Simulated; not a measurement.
# Timings for CH3AlSi: r²SCAN, CCSD(T) and more

CH3AlSi (SMILES [CH2]1[Al+][SiH-]1) has 6 atoms, and is taken here as neutral and with spin multiplicity 1. A run at the CCSD(T)/def2-TZVPP level (157 basis functions) finished in 39 s, on 2 threads of an AMD EPYC (Zen 3). Every run below took under a minute.

Neighbour distances include: Al–Si 2.50 Å, Si–C 1.92 Å, Al–C 2.06 Å, Si–H 1.50 Å. Single points, computed with an electronic-structure code. Each one ran with 2 threads of an AMD EPYC (Zen 3).
- r²SCAN-D4 (def2-SVP, 65 functions; no search from other starts): 2.9 s; energy −571.43225 hartree
- HF (STO-3G, 26 functions): 0.46 s; energy −563.60359 hartree

No cost ratio is given, since the runs differ in settings.

Another geometry was used too. Neighbour distances include: Al–Si 2.78 Å, Si–C 1.79 Å, Al–C 2.17 Å, Si–H 1.61 Å. Single point, computed with an electronic-structure code. Settings: def2-TZVPP (157 functions). CCSD(T) (11 frozen orbitals) took 39 s on 2 threads of an AMD EPYC (Zen 3). Result: energy −570.80853 hartree, correlation energy −0.40378 hartree.

The CCSD(T)/def2-TZVPP run was launched with `dft run input.yaml --threads 2 --pin off --max-ram 4350MiB --events-out events.jsonl --progress --plain --runs-dir runs`.

Times are wall-clock times, each measured once on a host shared with other jobs, which makes it rough. The program was a development build of December 2026, and later builds may differ in speed. Unless noted, its times include a search for a lower state from other starts. The results hold for the settings shown, and need not be converged.
